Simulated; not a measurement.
# C8H11N at 2 levels of theory: results, times and hardware

C8H11N (SMILES CN(C)c1ccccc1) has 20 atoms, and is taken here as neutral and with spin multiplicity 3, which need not be its ground state. A run at the B3LYP-D4/def2-TZVP level (345 basis functions) needed 94 s, on 4 threads of an Arm Neoverse V1. Every run below took under five minutes.

Neighbour distances: C–N 1.38 to 1.44 Å, C–C 1.38 to 1.40 Å, C–H 1.08 to 1.10 Å. Single point with forces, run with an electronic-structure code. Settings: x2c-TZVPPall (433 functions); unrestricted. ωB97X-V took 48 s on one NVIDIA H100 GPU and 2 threads of an AMD EPYC 7R13 (Zen 3). Result: energy −366.24550 hartree, dipole 4.00 D.

Another geometry was used too. Neighbour distances: C–N 1.39 to 1.45 Å, C–C 1.39 to 1.41 Å, C–H 1.08 to 1.10 Å. Single point with forces, run with an electronic-structure code. Settings: def2-TZVP (345 functions); unrestricted. B3LYP-D4 took 94 s on 4 threads of an Arm Neoverse V1. Result: energy −366.24538 hartree, dipole 4.14 D.

The B3LYP-D4/def2-TZVP run was launched with `dft run input.yaml --threads 4 --pin off --max-ram 11264MiB --backend cpu --events-out ev --progress --plain --runs-dir out`.

Each time is the wall time of a single run on a host shared with other jobs, which makes it rough. Other jobs may have used the GPU too. The program was a development build of December 2026, and later builds may differ in speed. Unless noted, its times include a search for a lower state from other starts. Results belong to these settings; their convergence is not shown here.
